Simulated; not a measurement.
What r²SCAN and CCSD(T) cost for C4H3P

C4H3P (SMILES C=C=CC#P) has 8 atoms, and is taken here as neutral and with spin multiplicity 1. A run at the CCSD(T)/def2-SVP level (89 basis functions) needed 14 s, on 1 thread of an Intel Xeon at 2.5 GHz (Skylake/Cascade Lake). Every run below took under a minute.

Neighbour distances: C–P 1.55 Å, C–C 1.30 to 1.42 Å, C–H 1.10 Å. Single points, computed with an electronic-structure code. Each run used 1 thread of an Intel Xeon at 2.5 GHz (Skylake/Cascade Lake).

Method   Basis                       Energy (hartree)  Correlation energy (hartree)  HOMO–LUMO gap (eV)  Dipole (D)  Wall time  Notes
PBE0     def2-TZVPD (218 functions)  −495.21246        –                             5.00                1.74        22 s       also forces
MP2      def2-TZVPP (208 functions)  −494.66526        −0.75924                      –                   –           18 s       9 frozen orbitals
CCSD(T)  def2-SVP (89 functions)     −494.31168        −0.69350                      –                   –           14 s       9 frozen orbitals

No ratio to PBE0/def2-TZVPD is drawn for MP2/def2-TZVPP or CCSD(T)/def2-SVP, since the runs differ in settings.

Another geometry was used too. Neighbour distances: C–P 1.56 Å, C–C 1.29 to 1.40 Å, C–H 1.08 to 1.09 Å. Single point, run with an electronic-structure code. Settings: def2-SVP (89 functions); no search from other starts. r²SCAN-D4 took 3.6 s on 1 thread of an Intel Xeon at 2.5 GHz (Skylake/Cascade Lake). Result: energy −495.12954 hartree.

The CCSD(T)/def2-SVP run was launched with:
    dft run input.yaml --threads 1 --pin off --max-ram 2610MiB --events-out events.jsonl --progress --plain --runs-dir runs

Times are wall-clock times, each measured once on a shared host, where other jobs can slow it. The times of the program are those of a development build of December 2026. Unless noted, its times include a search for a lower state from other starts. Results belong to these settings; their convergence is not shown here.
